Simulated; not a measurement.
# ZrGeCl3: results and run times by method

The system is a crystal of composition ZrGeCl3. A run at the r²SCAN level (5 atoms, 6×6×8 k mesh) needed 9.1 min, on 1 thread of an Arm Neoverse N1. Every run below took under ten minutes.

Cell: 5 atoms, space group Cm, edges of 5.570, 5.570 and 5.068 Å, angles of 108.5°, 108.5° and 61.7°, 25.73 Å³ per atom. Single points with forces, stress, bands on a path, DOS, Bader charges, populations and fields on a grid, computed with an electronic-structure code. Settings: a 6×6×8 k mesh; no spin polarisation. Each run used 1 thread of an Arm Neoverse N1.

| Method | Basis | Gap (eV) | Pressure (GPa) | Largest force (eV/Å) | Wall time |
| --- | --- | --- | --- | --- | --- |
| PBE | PAW, 420 eV | none | 0.0 | 0.007 | 5.7 min |
| r²SCAN | PAW, 500 eV | none | −0.9 | 0.089 | 9.1 min |

No cost ratio is given, since the runs differ in settings.

The r²SCAN run was launched with `dft run input.yaml --threads 1 --pin off --max-ram 2560MiB --backend cpu --events-out ev --progress --plain --runs-dir out`.

Times are wall-clock times, each measured once on a host shared with other jobs, which makes it rough. The times of the program are those of a development build of December 2026. Results belong to these settings; their convergence is not shown here.
